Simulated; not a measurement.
MgBeNHS: results and run times by method

MgBeNHS (SMILES [Be]1[Mg][NH][S]1) has 5 atoms, and is taken here as neutral and with spin multiplicity 1. A run at the r²SCAN-D4/def2-SVP level (64 basis functions) took 1.8 s, on 2 threads of an Intel Xeon at 2.5 GHz (Skylake/Cascade Lake). Every run below took under ten seconds.

Neighbour distances include: N–S 1.70 Å, Be–S 1.92 Å, Mg–N 2.02 Å, Mg–Be 2.19 Å. Single points, computed with an electronic-structure code. Hardware for each run: 2 threads of an Intel Xeon at 2.5 GHz (Skylake/Cascade Lake).

Method     Basis                    Energy (hartree)  HOMO–LUMO gap (eV)  Wall time  Notes
r²SCAN-D4  def2-SVP (64 functions)  −667.96751        1.23                1.8 s      no search from other starts
HF         STO-3G (29 functions)    −659.00722        –                   0.25 s

No cost ratio is given, since the runs differ in settings.

The r²SCAN-D4/def2-SVP run was launched with:
    dft run input.yaml --threads 2 --pin off --max-ram 4350MiB --events-out events.jsonl --progress --plain --runs-dir runs

Each time is the wall time of a single run on a host shared with other jobs, which makes it rough. The times of the program are those of a development build of December 2026. Unless noted, its times include a search for a lower state from other starts. The results hold for the settings shown, and need not be converged.
